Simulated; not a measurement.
InSiH4O2F at 11 levels of theory: results, times and hardware

InSiH4O2F (SMILES O[SiH](O)[InH][F]) has 9 atoms, and is taken here as neutral and with spin multiplicity 1. A run at the CCSD(T)/def2-TZVPP level (241 basis functions) finished in 4.1 min, on 4 threads of an Arm Neoverse V2.

Neighbour distances include: In–Si 2.56 Å, In–F 2.02 Å, Si–O 1.63 to 1.64 Å, In–H 1.71 Å. Single points, run with an electronic-structure code. Settings: core potential. Each one ran with 4 threads of an Arm Neoverse V2.

Method      Basis                       Energy (hartree)  Correlation energy (hartree)  HOMO–LUMO gap (eV)  Dipole (D)  Wall time  Notes
LDA         def2-TZVPP (241 functions)  −729.38551        –                             3.57                –           1.4 s
revPBE-D4   def2-TZVPP (241 functions)  −732.50048        –                             3.75                –           2.2 s
B97M-V      def2-TZVPP (241 functions)  −732.42722        –                             3.97                –           9.0 s
r²SCAN-D4   def2-TZVPP (241 functions)  −732.51630        –                             4.16                3.07        4.9 s      also forces
HSE06-D4    def2-TZVPP (241 functions)  −732.18782        –                             4.77                –           3.5 s
PBE0-D4     def2-TZVPP (241 functions)  −732.20686        –                             5.52                –           3.4 s
r²SCAN0-D4  def2-TZVPP (241 functions)  −732.43914        –                             5.82                –           6.0 s
PBE-QIDH    def2-TZVPP (241 functions)  −731.88151        –                             –                   –           6.5 s      12 frozen orbitals
MP2         def2-QZVPP (443 functions)  −731.32091        −1.40658                      –                   –           20 s       12 frozen orbitals
RPA@PBE     def2-TZVPP (241 functions)  −731.54314        −1.73450                      –                   –           8.5 s      12 frozen orbitals
CCSD(T)     def2-TZVPP (241 functions)  −731.08358        −1.19236                      –                   –           4.1 min    12 frozen orbitals

With matching settings and hardware, PBE-QIDH/def2-TZVPP took about 4.7 times as long as LDA/def2-TZVPP, RPA@PBE/def2-TZVPP about 6.1 times and CCSD(T)/def2-TZVPP about 170 times. No ratio to LDA/def2-TZVPP is drawn for r²SCAN-D4/def2-TZVPP or MP2/def2-QZVPP, since the runs differ in settings.

The CCSD(T)/def2-TZVPP run was launched with:
    dft run in.yaml --threads 4 --pin off --events-out ev --progress --plain --max-ram 10444MiB

Times are wall-clock times, each measured once on a shared host, where other jobs can slow it. The times of the program are those of a development build of December 2026. Unless noted, its times include a search for a lower state from other starts. The results hold for the settings shown, and need not be converged.
